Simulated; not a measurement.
# BaAuSn3 at 2 levels of theory: results, times and hardware

The system is a crystal of composition BaAuSn3. A run at the r²SCAN level (10 atoms, 6×6×4 k mesh) took 1.7 min, on 1 thread of an Arm Neoverse V2.

Cell: 10 atoms, space group P4/nmm, edges of 5.162, 5.162 and 11.156 Å, angles of 90°, 29.73 Å³ per atom. Single points with forces and stress, computed with an electronic-structure code. Settings: no spin polarisation. Hardware for each run: 1 thread of an Arm Neoverse V2.
- PBE (plane waves to 420 eV with PAW; 4×4×2 mesh): 20 s; no gap, pressure −0.2 GPa, largest force 0.068 eV/Å
- r²SCAN (plane waves to 500 eV with PAW; 6×6×4 mesh): 1.7 min; no gap, pressure −1.4 GPa, largest force 0.087 eV/Å

No cost ratio is given, since the runs differ in settings.

The r²SCAN run was launched with `dft run input.yaml --threads 1 --pin off --max-ram 2560MiB --backend cpu --events-out ev --progress --plain --runs-dir out`.

Each time is the wall time of a single run on a shared host, where other jobs can slow it. The times of the program are those of a development build of December 2026. The results hold for the settings shown, and need not be converged.
